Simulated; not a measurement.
# What PBEsol and HSE06 cost for C215S

The system is a supercell of composition C215S with a charge of +2 per cell. A run at the HSE06 level (216 atoms, 1×1×1 shifted k mesh) needed 55 s, on one NVIDIA GB200 GPU and 8 threads of an Arm Neoverse V2.

Cell: 216 atoms, edges of 10.661 Å, angles of 90°, 5.61 Å³ per atom. Single point with forces, populations and analysis of states, run with an electronic-structure code. Settings: plane waves to 420 eV with PAW; a 1×1×1 shifted k mesh; no spin polarisation; symmetry off. HSE06 took 55 s on one NVIDIA GB200 GPU and 8 threads of an Arm Neoverse V2. Result: gap 4.32 eV, largest force 0.143 eV/Å.

Starting cell: 216 atoms, edges of 10.661 Å, angles of 90°, 5.61 Å³ per atom. Its atoms' positions may differ from those above. Relaxation of the atoms, run with an electronic-structure code. Further output: populations. Settings: plane waves to 420 eV with PAW; a 1×1×1 shifted k mesh; no spin polarisation; symmetry off. PBEsol took 5.6 s on one NVIDIA GB200 GPU and 8 threads of an Arm Neoverse V2. Result: gap 3.02 eV.

The HSE06 run was launched with `dft run in.yaml --threads 8 --pin off --max-ram 118750MiB --runs-dir r --events-out ev --progress --plain --backend cuda --devices 0, --max-vram 170GiB`.

Times are wall-clock times, each measured once on a host shared with other jobs, which makes it rough. Other jobs may have used the GPU too. The program was a development build of December 2026, and later builds may differ in speed. Gaps lie between the cell's highest filled and lowest empty level on the k mesh. The results hold for the settings shown, and need not be converged.
